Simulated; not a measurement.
# TiH4SeO3 at 12 levels of theory: results, times and hardware

TiH4SeO3 (SMILES [OH][Ti]([OH])([OH])[SeH]) has 9 atoms, and is taken here as neutral and with spin multiplicity 1. A run at the CCSD(T)/def2-TZVPP level (261 basis functions) finished in 7.1 min, on 4 threads of an Arm Neoverse V2. Every run below took under ten minutes.

Neighbour distances: Ti–Se 2.45 Å, Ti–O 1.78 to 1.79 Å, Se–H 1.47 Å, O–H 0.96 Å. Single points, run with an electronic-structure code.

| Method | Basis | Energy (hartree) | Correlation energy (hartree) | HOMO–LUMO gap (eV) | Dipole (D) | Wall time | Hardware | Notes |
| --- | --- | --- | --- | --- | --- | --- | --- | --- |
| BLYP-D4 | def2-TZVPP (261 functions) | −3479.48834 | – | 2.84 | – | 2.6 s | 4 threads, Arm Neoverse V2 |  |
| revPBE-D4 | def2-TZVPP (261 functions) | −3479.08354 | – | 2.92 | – | 2.6 s | 4 threads, Arm Neoverse V2 |  |
| B97M-V | def2-TZVPP (261 functions) | −3478.70331 | – | 3.30 | – | 11 s | 4 threads, Arm Neoverse V2 |  |
| r²SCAN-D4 | def2-TZVPP (261 functions) | −3479.28935 | – | 3.25 | 2.99 | 6.0 s | 4 threads, Arm Neoverse V2 | also forces |
| CAM-B3LYP-D4 | def2-TZVPP (261 functions) | −3479.50972 | – | 7.31 | – | 4.9 s | 4 threads, Arm Neoverse V2 |  |
| HSE06-D4 | def2-TZVPP (261 functions) | −3478.68192 | – | 4.21 | – | 4.4 s | 4 threads, Arm Neoverse V2 |  |
| PBE0-D4 | def2-TZVPP (261 functions) | −3478.69736 | – | 4.99 | – | 3.9 s | 4 threads, Arm Neoverse V2 |  |
| B2PLYP | def2-TZVPP (261 functions) | −3478.74061 | – | – | – | 8.0 s | 4 threads, Arm Neoverse V2 | 17 frozen orbitals |
| MP2 | def2-QZVPP (473 functions) | −3477.38105 | −1.84087 | – | – | 23 s | 4 threads, Arm Neoverse V2 | 17 frozen orbitals |
| RPA@PBE | def2-TZVPP (261 functions) | −3477.53757 | −2.19651 | – | – | 8.0 s | 4 threads, Arm Neoverse V2 | 17 frozen orbitals |
| CCSD(T) | def2-TZVPP (261 functions) | −3476.98031 | −1.51308 | – | – | 7.1 min | 4 threads, Arm Neoverse V2 | 17 frozen orbitals |
| BCCD(T) | cc-pVTZ-DK (257 functions) | −3509.70381 | −1.47859 | – | – | 36 s | 1 × NVIDIA H100 + 2 threads, AMD EPYC 7R13 (Zen 3) | 17 frozen orbitals |

On like hardware and at like settings, B2PLYP/def2-TZVPP took about 3.1 times as long as BLYP-D4/def2-TZVPP, RPA@PBE/def2-TZVPP about 3.1 times and CCSD(T)/def2-TZVPP about 160 times. No ratio to BLYP-D4/def2-TZVPP is drawn for r²SCAN-D4/def2-TZVPP, MP2/def2-QZVPP or BCCD(T)/cc-pVTZ-DK, since the runs differ in hardware or settings.

The CCSD(T)/def2-TZVPP run was launched with `dft run in.yaml --threads 4 --pin off --events-out ev --progress --plain --max-ram 11315MiB`.

Times are wall-clock times, each measured once on a host shared with other jobs, which makes it rough. Other jobs may have used the GPU too. The times of the program are those of a development build of December 2026. Unless noted, its times include a search for a lower state from other starts. Results belong to these settings; their convergence is not shown here.
